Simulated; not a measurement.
# Timings for AlGeNH4: BLYP, CCSD(T) and more

AlGeNH4 (SMILES [NH]1[AlH][GeH2]1) has 7 atoms, and is taken here as neutral and with spin multiplicity 1. A run at the CCSD(T)/def2-TZVPP level (177 basis functions) finished in 25 s, on 2 threads of an Intel Xeon Platinum 8581C (Emerald Rapids). Every run below took under a minute.

Neighbour distances include: Al–Ge 2.36 Å, Ge–N 1.91 Å, Al–N 1.75 Å, Ge–H 1.55 Å. Single points, run with an electronic-structure code. Each run used 2 threads of an Intel Xeon Platinum 8581C (Emerald Rapids).

| Method | Basis | Energy (hartree) | Correlation energy (hartree) | HOMO–LUMO gap (eV) | Dipole (D) | Wall time | Notes |
| --- | --- | --- | --- | --- | --- | --- | --- |
| BLYP-D4 | def2-TZVPP (177 functions) | −2376.65990 | – | 3.86 | – | 1.2 s |  |
| revPBE-D4 | def2-TZVPP (177 functions) | −2376.39338 | – | 3.91 | – | 1.2 s |  |
| B97M-V | def2-TZVPP (177 functions) | −2376.15901 | – | 4.27 | – | 4.7 s |  |
| r²SCAN-D4 | def2-TZVPP (177 functions) | −2376.54456 | – | 4.35 | 1.05 | 2.9 s | also forces |
| CAM-B3LYP-D4 | def2-TZVPP (177 functions) | −2376.71217 | – | 7.74 | – | 2.2 s |  |
| HSE06-D4 | def2-TZVPP (177 functions) | −2376.16219 | – | 4.82 | – | 2.1 s |  |
| PBE0-D4 | def2-TZVPP (177 functions) | −2376.17090 | – | 5.58 | – | 1.8 s |  |
| PBE-QIDH | def2-TZVPP (177 functions) | −2375.74213 | – | – | – | 3.5 s | 15 frozen orbitals |
| MP2 | def2-QZVPP (336 functions) | −2374.95884 | −0.82938 | – | – | 12 s | 15 frozen orbitals |
| RPA@PBE | def2-TZVPP (177 functions) | −2374.91846 | −0.89580 | – | – | 3.3 s | 15 frozen orbitals |
| CCSD(T) | def2-TZVPP (177 functions) | −2374.66726 | −0.58951 | – | – | 25 s | 15 frozen orbitals |

With matching settings and hardware, PBE-QIDH/def2-TZVPP took about 2.8 times as long as BLYP-D4/def2-TZVPP, RPA@PBE/def2-TZVPP about 2.6 times and CCSD(T)/def2-TZVPP about 20 times. No ratio to BLYP-D4/def2-TZVPP is drawn for r²SCAN-D4/def2-TZVPP or MP2/def2-QZVPP, since the runs differ in settings.

The CCSD(T)/def2-TZVPP run was launched with `dft run in.yaml --threads 2 --pin off --events-out ev --progress --plain --max-ram 4352MiB`.

Times are wall-clock times, each measured once on a host shared with other jobs, which makes it rough. The times of the program are those of a development build of December 2026. Unless noted, its times include a search for a lower state from other starts. The results hold for the settings shown, and need not be converged.
